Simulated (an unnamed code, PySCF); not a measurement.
# How long does CCSD(T) take for CH8N2Si2?

CH8N2Si2 (SMILES C=N[SiH2]N[SiH3]) has 13 atoms, and is taken here as neutral and with spin multiplicity 1. A run at the CCSD(T)/def2-TZVPP level (289 basis functions) finished in 2.7 min in the unnamed code, on 4 threads of an Intel Xeon Platinum 8175M (Skylake).

Neighbour distances include: Si–N 1.72 to 1.75 Å, C–N 1.26 Å, Si–H 1.48 to 1.49 Å, N–H 1.01 Å. Single points, run with the unnamed code. Hardware for each run: 4 threads of an Intel Xeon Platinum 8175M (Skylake).

| Method | Basis | Energy (hartree) | Correlation energy (hartree) | HOMO–LUMO gap (eV) | Dipole (D) | Wall time | Notes |
| --- | --- | --- | --- | --- | --- | --- | --- |
| BLYP-D4 | def2-TZVPP (289 functions) | −731.48360 | – | 3.70 | – | 2.6 s |  |
| revPBE-D4 | def2-TZVPP (289 functions) | −731.38257 | – | 3.69 | – | 2.5 s |  |
| B97M-V | def2-TZVPP (289 functions) | −731.36107 | – | 4.39 | – | 9.5 s |  |
| r²SCAN-D4 | def2-TZVPP (289 functions) | −731.38649 | – | 4.14 | 0.41 | 5.5 s | also forces |
| HSE06-D4 | def2-TZVPP (289 functions) | −731.08432 | – | 5.36 | – | 4.7 s |  |
| LC-ωPBE | def2-TZVPP (289 functions) | −731.24556 | – | 11.31 | – | 4.1 s |  |
| PBE0-D4 | def2-TZVPP (289 functions) | −731.10650 | – | 6.15 | – | 4.4 s |  |
| B2PLYP | def2-TZVPP (289 functions) | −731.16291 | – | – | – | 8.5 s | 13 frozen orbitals |
| MP2 | def2-QZVPP (551 functions) | −730.32946 | −0.87641 | – | – | 33 s | 13 frozen orbitals |
| RPA@PBE | def2-TZVPP (289 functions) | −730.76647 | −1.40626 | – | – | 6.0 s | 13 frozen orbitals |
| CCSD(T) | def2-TZVPP (289 functions) | −730.33441 | −0.90745 | – | – | 2.7 min | 13 frozen orbitals |

At the same numerical settings on the same kind of machine, B2PLYP/def2-TZVPP took about 3.3 times as long as BLYP-D4/def2-TZVPP, RPA@PBE/def2-TZVPP about 2.3 times and CCSD(T)/def2-TZVPP about 62 times. No ratio to BLYP-D4/def2-TZVPP is drawn for r²SCAN-D4/def2-TZVPP or MP2/def2-QZVPP, since the runs differ in settings.

Another geometry was used too. Neighbour distances include: Si–N 1.73 to 1.76 Å, C–N 1.26 Å, Si–H 1.49 to 1.50 Å, N–H 1.02 Å. NMR calculations, run with PySCF 2.14.0 (with in-house routines). Settings: pcSseg-1 (139 functions); density fitting. Each run used 1 thread of an Arm Neoverse V2.

| Method | Mean C shielding (ppm) | Mean H shielding (ppm) | HOMO–LUMO gap (eV) |
| --- | --- | --- | --- |
| PBE | 9.2 | 25.92 | 3.64 |
| B3LYP | 8.3 | 26.32 | 5.71 |

The CCSD(T)/def2-TZVPP run was launched with `dft run in.yaml --threads 4 --pin off --events-out ev --progress --plain --max-ram 10444MiB`.

Each time is the wall time of a single run on a host shared with other jobs, which makes it rough. The unnamed code was a development build of December 2026, and later builds may differ in speed. Unless noted, its times include a search for a lower state from other starts. Results belong to these settings; their convergence is not shown here.
